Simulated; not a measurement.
# How long does MP2 take for CH5FSi2?

CH5FSi2 (SMILES FC=[SiH][SiH3]) has 9 atoms, and is taken here as neutral and with spin multiplicity 1. A geometry optimisation at the MP2/def2-TZVP level (166 basis functions) needed 82 s, on 1 thread of an Arm Neoverse V2. Every run below took under five minutes.

Neighbour distances at the start include: Si–Si 2.32 Å, Si–C 1.76 Å, C–F 1.35 Å, Si–H 1.50 to 1.51 Å. Geometry optimisations, run with an electronic-structure code. Settings: def2-TZVP (166 functions).
- PBE0-D4: 90 s on 1 thread of an Intel Xeon at 2.7 GHz; energy −719.55485 hartree, dipole 1.46 D
- MP2: 82 s on 1 thread of an Arm Neoverse V2; energy −718.71477 hartree, correlation energy −0.64098 hartree

No ratio is drawn from the two times, since the runs differ in hardware.

The MP2 run was launched with `dft run input.yaml --threads 1 --pin off --max-ram 2560MiB --backend cpu --events-out ev --progress --plain --runs-dir out`.

Times are wall-clock times, each measured once on a host shared with other jobs, which makes it rough. The times of the program are those of a development build of December 2026. Unless noted, its times include a search for a lower state from other starts. Results belong to these settings; their convergence is not shown here.
